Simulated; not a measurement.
# The cost of calculations on CH6HfO3S

CH6HfO3S has 12 atoms, and is taken here as neutral and with spin multiplicity 1. A run at the CCSD(T)/def2-SVP level (136 basis functions) needed 65 s, on 2 threads of an Arm Neoverse V1. Every run below took under five minutes.

Neighbour distances include: Hf–S 2.75 Å, Hf–O 1.92 to 2.02 Å, S–O 1.67 Å, C–S 1.80 Å. Single points, run with an electronic-structure code. Settings: core potential. Each run used 2 threads of an Arm Neoverse V1.
- MP2 (def2-TZVPP, 306 functions; 9 frozen orbitals): 14 s; energy −712.67096 hartree, correlation energy −1.40687 hartree
- CCSD(T) (def2-SVP, 136 functions; 9 frozen orbitals): 65 s; energy −711.90974 hartree, correlation energy −1.14339 hartree

No cost ratio is given, since the runs differ in settings.

The CCSD(T)/def2-SVP run was launched with `dft run input.yaml --threads 2 --pin off --max-ram 6090MiB --events-out events.jsonl --progress --plain --runs-dir runs`.

Times are wall-clock times, each measured once on a shared host, where other jobs can slow it. The program was a development build of December 2026, and later builds may differ in speed. Unless noted, its times include a search for a lower state from other starts. The results hold for the settings shown, and need not be converged.
